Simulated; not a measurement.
# AlSiH4O: results and run times by method

AlSiH4O has 7 atoms, and is taken here with a charge of +1 and with spin multiplicity 1. A run at the CCSD(T)/def2-TZVPP level (171 basis functions) took 14 s, on 2 threads of an Intel Xeon Platinum 8175M (Skylake).

Neighbour distances: Si–O 1.76 Å, Al–O 1.97 Å, Si–H 1.47 to 1.48 Å, O–H 0.97 Å. Single points, run with an electronic-structure code. Settings: def2-TZVPP (171 functions). Each one ran with 2 threads of an Intel Xeon Platinum 8175M (Skylake).

| Method | Energy (hartree) | Correlation energy (hartree) | HOMO–LUMO gap (eV) | Wall time | Notes |
| --- | --- | --- | --- | --- | --- |
| PBE-D4 | −609.01944 | – | – | 1.8 s |  |
| r²SCAN-D4 | −609.29041 | – | – | 3.1 s |  |
| B3LYP-D4 | −609.44991 | – | – | 2.3 s |  |
| PBE0-D4 | −609.07143 | – | 5.95 | 2.3 s |  |
| ωB97M-V | −609.33214 | – | – | 6.0 s |  |
| CCSD(T) | −608.38207 | −0.46140 | – | 14 s | 11 frozen orbitals |

With matching settings and hardware, r²SCAN-D4 took about 1.7 times as long as PBE-D4, ωB97M-V about 3.4 times and CCSD(T) about 8.0 times.

The CCSD(T) run was launched with `dft run in.yaml --threads 2 --pin off --events-out ev --progress --plain --max-ram 4352MiB`.

Each time is the wall time of a single run on a host shared with other jobs, which makes it rough. The program was a development build of December 2026, and later builds may differ in speed. Unless noted, its times include a search for a lower state from other starts. Results belong to these settings; their convergence is not shown here.
